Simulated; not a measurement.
# Timings for BSbHO: HF and r²SCAN

BSbHO has 4 atoms, and is taken here with a charge of −1 and with spin multiplicity 1. A run at the r²SCAN-D4/def2-SVPD level (83 basis functions) finished in 1.7 s, on 1 thread of an Arm Neoverse V2. Every run below took under ten seconds.

Neighbour distances: Sb–O 2.28 Å, B–O 1.22 Å. No bond of normal length joins BSbO and H, which come within 2.18 Å. Single points, computed with an electronic-structure code. Each run used 1 thread of an Arm Neoverse V2.
- r²SCAN-D4 (def2-SVPD, 83 functions; no search from other starts; core potential): 1.7 s; energy −340.88050 hartree
- HF (STO-3G, 38 functions): 0.27 s; energy −6349.90997 hartree

No cost ratio is given, since the runs differ in settings.

The r²SCAN-D4/def2-SVPD run was launched with `dft run input.yaml --threads 1 --pin off --max-ram 2610MiB --events-out events.jsonl --progress --plain --runs-dir runs`.

Each time is the wall time of a single run on a shared host, where other jobs can slow it. The program was a development build of December 2026, and later builds may differ in speed. Unless noted, its times include a search for a lower state from other starts. Results belong to these settings; their convergence is not shown here.
